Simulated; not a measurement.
# What HF and r²SCAN cost for C2H8CuNS

C2H8CuNS has 13 atoms, and is taken here as neutral and with spin multiplicity 1. A run at the r²SCAN-D4/def2-SVP level (131 basis functions) finished in 3.9 s, on 2 threads of an Arm Neoverse V2. Every run below took under ten seconds.

Neighbour distances include: Cu–S 2.37 Å, C–S 1.71 to 1.84 Å, C–N 1.30 Å, Cu–H 1.34 to 1.48 Å. Single points, computed with an electronic-structure code. Each one ran with 2 threads of an Arm Neoverse V2.
- r²SCAN-D4 (def2-SVP, 131 functions; no search from other starts): 3.9 s; energy −2173.76974 hartree, HOMO–LUMO gap 3.76 eV
- HF (STO-3G, 50 functions): 1.4 s; energy −2146.51344 hartree

No cost ratio is given, since the runs differ in settings.

The r²SCAN-D4/def2-SVP run was launched with `dft run input.yaml --threads 2 --pin off --max-ram 6090MiB --events-out events.jsonl --progress --plain --runs-dir runs`.

Each time is the wall time of a single run on a host shared with other jobs, which makes it rough. The times of the program are those of a development build of December 2026. Unless noted, its times include a search for a lower state from other starts. Results belong to these settings; their convergence is not shown here.
